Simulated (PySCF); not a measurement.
# C4H9NO2Si: results and run times by method

C4H9NO2Si (SMILES CO[Si](C)(C#N)OC) has 17 atoms, and is taken here as neutral and with spin multiplicity 1. An NMR calculation at the PBE0/def2-SVPD level (242 basis functions) finished in 56 s in PySCF, on 1 thread of an Intel Xeon Platinum 8259CL (Cascade Lake). Every run below took under a minute.

Neighbour distances include: Si–O 1.61 to 1.63 Å, Si–C 1.89 Å, C–O 1.40 Å, C–N 1.15 Å. NMR calculations with field gradients, computed with PySCF 2.14.0 (with in-house routines). Settings: density fitting. Each run used 1 thread of an Intel Xeon Platinum 8259CL (Cascade Lake).

| Method | Basis | Mean C shielding (ppm) | Mean H shielding (ppm) | HOMO–LUMO gap (eV) | Wall time |
| --- | --- | --- | --- | --- | --- |
| LC-ωPBE | pcSseg-0 (94 functions) | 138.8 | 30.42 | 13.46 | 27 s |
| PBE0 | def2-SVPD (242 functions) | 141.5 | 29.20 | 8.39 | 56 s |

No ratio is drawn from the two times, since the runs differ in settings.

Each time is the wall time of a single run on a shared host, where other jobs can slow it. Results belong to these settings; their convergence is not shown here.
